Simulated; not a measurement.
# How long does CCSD(T) take for C3H7InS?

C3H7InS has 12 atoms, and is taken here as neutral and with spin multiplicity 1. A run at the CCSD(T)/def2-SVP level (121 basis functions) needed 9.5 s, on 4 threads of an Intel Xeon Platinum 8259CL (Cascade Lake). Every run below took under a minute.

Neighbour distances: In–S 2.93 Å, In–C 2.15 to 2.17 Å, C–S 1.63 Å, C–H 1.09 Å. Single points, run with an electronic-structure code. Settings: core potential. Hardware for each run: 4 threads of an Intel Xeon Platinum 8259CL (Cascade Lake).

| Method | Basis | Energy (hartree) | Correlation energy (hartree) | HOMO–LUMO gap (eV) | Dipole (D) | Wall time | Notes |
| --- | --- | --- | --- | --- | --- | --- | --- |
| BLYP-D4 | def2-TZVPP (283 functions) | −706.77862 | – | 1.68 | – | 2.9 s |  |
| revPBE-D4 | def2-TZVPP (283 functions) | −706.83944 | – | 1.66 | – | 2.7 s |  |
| B97M-V | def2-TZVPP (283 functions) | −706.77206 | – | 2.11 | – | 10 s |  |
| r²SCAN-D4 | def2-TZVPP (283 functions) | −706.84047 | – | 1.94 | 1.90 | 5.5 s | also forces |
| BHLYP-D4 | def2-TZVPP (283 functions) | −706.71769 | – | 5.85 | – | 4.7 s |  |
| HSE06-D4 | def2-TZVPP (283 functions) | −706.57125 | – | 2.93 | – | 5.5 s |  |
| PBE0-D4 | def2-TZVPP (283 functions) | −706.58773 | – | 3.71 | – | 4.4 s |  |
| B2PLYP | def2-TZVPP (283 functions) | −706.41599 | – | – | – | 9.5 s | 12 frozen orbitals |
| MP2 | def2-TZVPP (283 functions) | −705.40629 | −0.98323 | – | – | 6.5 s | 12 frozen orbitals |
| RPA@PBE | def2-TZVPP (283 functions) | −705.93400 | −1.57705 | – | – | 10 s | 12 frozen orbitals |
| CCSD(T) | def2-SVP (121 functions) | −704.86978 | −0.72744 | – | – | 9.5 s | 12 frozen orbitals |

On like hardware and at like settings, B2PLYP/def2-TZVPP took about 3.3 times as long as BLYP-D4/def2-TZVPP, MP2/def2-TZVPP about 2.3 times and RPA@PBE/def2-TZVPP about 3.5 times. No ratio to BLYP-D4/def2-TZVPP is drawn for r²SCAN-D4/def2-TZVPP or CCSD(T)/def2-SVP, since the runs differ in settings.

The CCSD(T)/def2-SVP run was launched with `dft run in.yaml --threads 4 --pin off --events-out ev --progress --plain --max-ram 10444MiB`.

Each time is the wall time of a single run on a shared host, where other jobs can slow it. The program was a development build of December 2026, and later builds may differ in speed. Unless noted, its times include a search for a lower state from other starts. The results hold for the settings shown, and need not be converged.
